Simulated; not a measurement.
# C2FO2 at 4 levels of theory: results, times and hardware

C2FO2 (SMILES O=C1O[C]1F) has 5 atoms, and is taken here as neutral and with spin multiplicity 2. A run at the MP2/def2-TZVPP level (155 basis functions) took 16 s, on 1 thread of an AMD EPYC (Zen 3).

Neighbour distances: C–F 1.31 Å, C–O 1.18 to 1.42 Å, C–C 1.43 Å. Single points, run with an electronic-structure code. Settings: unrestricted. Each run used 1 thread of an AMD EPYC (Zen 3).

| Method | Basis | Energy (hartree) | Correlation energy (hartree) | Dipole (D) | Wall time | Notes |
| --- | --- | --- | --- | --- | --- | --- |
| PBE0 | def2-TZVPD (194 functions) | −326.17736 | – | 1.24 | 30 s | also forces |
| MP2 | def2-TZVPP (155 functions) | −325.89886 | −0.98678 | – | 16 s | 5 frozen orbitals |
| CCSD(T) | def2-SVP (70 functions) | −325.32494 | −0.81439 | – | 39 s | 5 frozen orbitals |

No ratio to PBE0/def2-TZVPD is drawn for MP2/def2-TZVPP or CCSD(T)/def2-SVP, since the runs differ in settings.

Another geometry was used too. Neighbour distances: C–F 1.32 Å, C–O 1.17 to 1.43 Å, C–C 1.41 Å. Single point, computed with an electronic-structure code. Settings: def2-SVP (70 functions); unrestricted; no search from other starts. r²SCAN-D4 took 6.9 s on 1 thread of an AMD EPYC (Zen 3). Result: energy −325.97268 hartree.

The MP2/def2-TZVPP run was launched with `dft run input.yaml --threads 1 --pin off --max-ram 2610MiB --events-out events.jsonl --progress --plain --runs-dir runs`.

Times are wall-clock times, each measured once on a host shared with other jobs, which makes it rough. The program was a development build of December 2026, and later builds may differ in speed. Unless noted, its times include a search for a lower state from other starts. The results hold for the settings shown, and need not be converged.
